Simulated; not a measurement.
# How long does CCSD(T) take for C2HF3O?

C2HF3O (SMILES OC(F)=C(F)F) has 7 atoms, and is taken here as neutral and with spin multiplicity 1. A run at the CCSD(T)/def2-TZVPP level (200 basis functions) needed 2.9 min, on 2 threads of an Arm Neoverse V1. Every run below took under five minutes.

Neighbour distances: C–F 1.31 to 1.33 Å, C–O 1.34 Å, C–C 1.32 Å, O–H 0.96 Å. Single points, run with an electronic-structure code. Hardware for each run: 2 threads of an Arm Neoverse V1.

| Method | Basis | Energy (hartree) | Correlation energy (hartree) | HOMO–LUMO gap (eV) | Dipole (D) | Wall time | Notes |
| --- | --- | --- | --- | --- | --- | --- | --- |
| BLYP-D4 | def2-TZVPP (200 functions) | −451.66860 | – | 5.00 | – | 2.3 s |  |
| revPBE-D4 | def2-TZVPP (200 functions) | −451.58181 | – | 5.14 | – | 2.2 s |  |
| B97M-V | def2-TZVPP (200 functions) | −451.57945 | – | 5.80 | – | 10 s |  |
| r²SCAN-D4 | def2-TZVPP (200 functions) | −451.51216 | – | 6.12 | 1.73 | 4.9 s | also forces |
| BHLYP-D4 | def2-TZVPP (200 functions) | −451.51917 | – | 9.48 | – | 3.3 s |  |
| HSE06-D4 | def2-TZVPP (200 functions) | −451.24519 | – | 6.72 | – | 3.5 s |  |
| PBE0-D4 | def2-TZVPP (200 functions) | −451.26411 | – | 7.50 | – | 3.2 s |  |
| B2PLYP | def2-TZVPP (200 functions) | −451.44001 | – | – | – | 6.0 s | 6 frozen orbitals |
| MP2 | def2-QZVPP (372 functions) | −451.04656 | −1.39264 | – | – | 21 s | 6 frozen orbitals |
| RPA@PBE | def2-TZVPP (200 functions) | −451.48063 | −1.92208 | – | – | 7.0 s | 6 frozen orbitals |
| CCSD(T) | def2-TZVPP (200 functions) | −450.96831 | −1.33428 | – | – | 2.9 min | 6 frozen orbitals |

With matching settings and hardware, B2PLYP/def2-TZVPP took about 2.7 times as long as BLYP-D4/def2-TZVPP, RPA@PBE/def2-TZVPP about 3.1 times and CCSD(T)/def2-TZVPP about 76 times. No ratio to BLYP-D4/def2-TZVPP is drawn for r²SCAN-D4/def2-TZVPP or MP2/def2-QZVPP, since the runs differ in settings.

The CCSD(T)/def2-TZVPP run was launched with `dft run in.yaml --threads 2 --pin off --events-out ev --progress --plain --max-ram 4352MiB`.

Times are wall-clock times, each measured once on a shared host, where other jobs can slow it. The program was a development build of December 2026, and later builds may differ in speed. Unless noted, its times include a search for a lower state from other starts. Results belong to these settings; their convergence is not shown here.
